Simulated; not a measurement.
Timings for CH4BNO: PBE and r²SCANh

CH4BNO (SMILES BOC=N) has 8 atoms, and is taken here as neutral and with spin multiplicity 3, which need not be its ground state. A run at the r²SCANh/aug-cc-pVTZ level (276 basis functions) finished in 1.8 min, on 2 threads of an Arm Neoverse V1. Every run below took under five minutes.

Neighbour distances include: C–O 1.36 Å, B–O 1.36 Å, C–N 1.25 Å, N–H 1.02 Å. Single point, run with an electronic-structure code. Settings: def2-SVPD (115 functions); unrestricted. PBE took 8.5 s on 2 threads of an Arm Neoverse V1. Result: energy −194.78925 hartree.

Another geometry was used too. Neighbour distances include: C–O 1.27 Å, B–O 1.64 Å, C–N 1.15 Å, N–H 1.25 Å. The geometry need not be a minimum. Single point with forces, run with an electronic-structure code. Settings: aug-cc-pVTZ (276 functions); unrestricted. r²SCANh took 1.8 min on 2 threads of an Arm Neoverse V1. Result: energy −194.92933 hartree, dipole 3.72 D.

The r²SCANh/aug-cc-pVTZ run was launched with:
    dft run in.yaml --threads 2 --pin off --events-out ev --progress --plain --max-ram 4352MiB

Times are wall-clock times, each measured once on a host shared with other jobs, which makes it rough. The program was a development build of December 2026, and later builds may differ in speed. Unless noted, its times include a search for a lower state from other starts. The results hold for the settings shown, and need not be converged.
